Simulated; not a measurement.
# BSiH2Cl at 3 levels of theory: results, times and hardware

BSiH2Cl has 5 atoms, and is taken here as neutral and with spin multiplicity 1. A run at the CCSD(T)/def2-TZVPP level (143 basis functions) needed 36 s, on 1 thread of an AMD EPYC (Zen 3). Every run below took under a minute.

Neighbour distances: Si–Cl 2.20 Å, B–Cl 2.16 Å, B–Si 1.97 Å, B–H 1.21 Å. Single points, run with an electronic-structure code. Hardware for each run: 1 thread of an AMD EPYC (Zen 3).

| Method | Basis | Energy (hartree) | Correlation energy (hartree) | HOMO–LUMO gap (eV) | Dipole (D) | Wall time | Notes |
| --- | --- | --- | --- | --- | --- | --- | --- |
| PBE0 | def2-TZVPD (144 functions) | −775.42297 | – | 3.70 | 1.28 | 8.7 s | also forces |
| CCSD(T) | def2-TZVPP (143 functions) | −774.72524 | −0.45996 | – | – | 36 s | 11 frozen orbitals |

No ratio is drawn from the two times, since the runs differ in settings.

Another geometry was used too. Neighbour distances: Si–Cl 2.36 Å, B–Cl 2.01 Å, B–Si 1.96 Å, B–H 1.18 Å. Single point, computed with an electronic-structure code. Settings: def2-SVP (60 functions); no search from other starts. r²SCAN-D4 took 2.3 s on 1 thread of an Arm Neoverse N1. Result: energy −775.36374 hartree, HOMO–LUMO gap 2.02 eV.

The CCSD(T)/def2-TZVPP run was launched with `dft run input.yaml --threads 1 --pin off --max-ram 2610MiB --events-out events.jsonl --progress --plain --runs-dir runs`.

Times are wall-clock times, each measured once on a host shared with other jobs, which makes it rough. The program was a development build of December 2026, and later builds may differ in speed. Unless noted, its times include a search for a lower state from other starts. The results hold for the settings shown, and need not be converged.
